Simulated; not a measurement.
# Timings for CuSn35Se36: PBE, HSE06 and more

The system is a supercell of composition CuSn35Se36. A run at the HSE06 level (72 atoms, 1×1×1 shifted k mesh) took 3.0 min, on one NVIDIA H100 GPU and 4 threads of an AMD EPYC 7R13 (Zen 3), building on an earlier run. Every run below took under five minutes.

Cell: 72 atoms, edges of 11.812, 12.624 and 13.676 Å, angles of 90°, 28.32 Å³ per atom. Single points with forces, run with an electronic-structure code. Settings: spin-polarised; total moment held. Each one ran with one NVIDIA H100 GPU and 4 threads of an AMD EPYC 7R13 (Zen 3).

| Method | Basis | k mesh | Gap (eV) | Largest force (eV/Å) | Net moment (μB) | Wall time | Notes |
| --- | --- | --- | --- | --- | --- | --- | --- |
| PBE | PAW (an earlier set), 420 eV | 2×2×2 shifted | 0.07 | 0.063 | 1.00 | 56 s | started from an earlier run; also populations, field gradients and analysis of states |
| r²SCAN | PAW (an earlier set), 500 eV | 1×1×1 shifted | 0.17 | 0.254 | 1.00 | 15 s |  |
| HSE06 | PAW (an earlier set), 420 eV | 1×1×1 shifted | – | 0.256 | – | 3.0 min | started from an earlier run; also populations, field gradients and analysis of states |

No ratio to PBE is drawn for r²SCAN or HSE06, since the runs differ in settings. At one k point in this cell, the results of HSE06 may be off.

Each time is the wall time of a single run on a shared host, where other jobs can slow it. Other jobs may have used the GPU too. The program was a development build of December 2026, and later builds may differ in speed. With spin, its times can include a search for a lower state. Gaps lie between the cell's highest filled and lowest empty level on the k mesh. Results belong to these settings; their convergence is not shown here.
